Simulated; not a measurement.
# MgGa12P12 at 2 levels of theory: results, times and hardware

The system is a supercell of composition MgGa12P12 with a charge of +2 per cell. A run at the HSE06 level (25 atoms, 1×1×1 shifted k mesh) took 58 s, on one NVIDIA H100 GPU and 5 threads of an AMD EPYC 7R13 (Zen 3). Every run below took under a minute.

Cell: 25 atoms, edges of 7.691, 7.691 and 11.537 Å, angles of 60°, 19.30 Å³ per atom. Single points with forces, populations and analysis of states, run with an electronic-structure code. Settings: a 1×1×1 shifted k mesh; no spin polarisation; symmetry off.

| Method | Basis | Gap (eV) | Largest force (eV/Å) | Wall time | Hardware |
| --- | --- | --- | --- | --- | --- |
| r²SCAN | PAW, 500 eV | 2.16 | 0.155 | 18 s | 5 threads, AMD EPYC 7R13 (Zen 3) |
| HSE06 | PAW, 420 eV | – | 0.143 | 58 s | 1 × NVIDIA H100 + 5 threads, AMD EPYC 7R13 (Zen 3) |

No ratio is drawn from the two times, since the runs differ in hardware and settings. At one k point in this cell, the results of HSE06 may be off. A busy host probably lengthened the run of HSE06.

The HSE06 run was launched with `dft run in.yaml --threads 5 --pin off --max-ram 61750MiB --runs-dir r --events-out ev --progress --plain --backend cuda --devices 0, --max-vram 37GiB`.

Times are wall-clock times, each measured once on a host shared with other jobs, which makes it rough. Other jobs may have used the GPU too. The program was a development build of December 2026, and later builds may differ in speed. Gaps lie between the cell's highest filled and lowest empty level on the k mesh. The 1×1×1 mesh is coarse, and a denser one would cost more. The results hold for the settings shown, and need not be converged.
